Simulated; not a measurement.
# Timings for ZnGeSi2H2: HF and r²SCAN

ZnGeSi2H2 (SMILES [SiH]1=[SiH][Ge][Zn]1) has 6 atoms, and is taken here as neutral and with spin multiplicity 1. A run at the r²SCAN-D4/def2-SVP level (109 basis functions) needed 3.3 s, on 2 threads of an Arm Neoverse V2. Every run below took under ten seconds.

Neighbour distances include: Zn–Ge 2.40 Å, Ge–Si 2.27 Å, Zn–Si 2.79 Å, Si–Si 2.26 Å. Single points, computed with an electronic-structure code. Hardware for each run: 2 threads of an Arm Neoverse V2.
- r²SCAN-D4 (def2-SVP, 109 functions; no search from other starts): 3.3 s; energy −4435.74961 hartree, HOMO–LUMO gap 1.68 eV
- HF (STO-3G, 56 functions): 5.1 s; energy −4381.25906 hartree

No cost ratio is given, since the runs differ in settings.

The r²SCAN-D4/def2-SVP run was launched with `dft run input.yaml --threads 2 --pin off --max-ram 4350MiB --events-out events.jsonl --progress --plain --runs-dir runs`.

Times are wall-clock times, each measured once on a shared host, where other jobs can slow it. The program was a development build of December 2026, and later builds may differ in speed. Unless noted, its times include a search for a lower state from other starts. The results hold for the settings shown, and need not be converged.
